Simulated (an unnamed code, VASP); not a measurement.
The cost of calculations on RhCd3N3

The system is a crystal of composition RhCd3N3. A relaxation of cell and atoms at the r²SCAN+rVV10 level (7 atoms, 6×6×6 k mesh) needed 2.8 h in VASP, with 1 MPI rank on an Intel Xeon (Emerald Rapids).

Starting cell: 7 atoms, space group R3m, edges of 5.793 Å, angles of 115.1°, 15.46 Å³ per atom. Relaxation of cell and atoms, run with VASP 6.6.1. Settings: plane waves to 660 eV with PAW (Cd, N, Rh_pv); a 6×6×6 k mesh; no spin polarisation. r²SCAN+rVV10 took 2.8 h with 1 MPI rank on an Intel Xeon (Emerald Rapids). Result: relaxed volume 15.59 Å³/atom, no gap.

The time of r²SCAN+rVV10 includes a first relaxation with PBE, which took 39 min.

Starting cell: 7 atoms, space group R3m, edges of 4.837 Å, angles of 104.4°, 14.33 Å³ per atom. Relaxation of cell and atoms, computed with the unnamed code. Further output: fields on a grid. Settings: plane waves to 420 eV with PAW; a 6×6×6 k mesh; no spin polarisation; PBEsol. Result: relaxed volume 15.46 Å³/atom, no gap.

Each step of the r²SCAN+rVV10 run was launched with:
    mpirun -np 1 vasp_std > vasp.out

Times are wall-clock times, each measured once on a shared host, where other jobs can slow it. The unnamed code was a development build of December 2026. Results belong to these settings; their convergence is not shown here.
